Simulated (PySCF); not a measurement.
# The cost of calculations on DyH2O2

DyH2O2 has 5 atoms, and is taken here with a charge of +1 and with spin multiplicity 1. A run at the TPSSh level (71 basis functions) took 3.2 s in PySCF, on 2 threads of an Arm Neoverse V2, building on an earlier run. Every run below took under ten seconds.

Neighbour distances: Dy–O 1.95 Å, O–H 0.96 Å. Single points with forces, run with PySCF 2.14.0. Settings: Dy lcecp-1-SVP with ECP55, O def2-SVP, H def2-SVP (71 functions); density fitting; 9 f electrons in the core, outside the multiplicity; started from an earlier run. Hardware for each run: 2 threads of an Arm Neoverse V2.
- BP86: 2.5 s; energy −188.56149 hartree, HOMO–LUMO gap 4.49 eV
- TPSSh: 3.2 s; energy −188.49396 hartree, HOMO–LUMO gap 5.43 eV

No ratio is drawn from the two times, because of a start from an earlier run.

The TPSSh run was launched with `OMP_NUM_THREADS=2 python run.py`.

Times are wall-clock times, each measured once on a host shared with other jobs, which makes it rough. The results hold for the settings shown, and need not be converged.
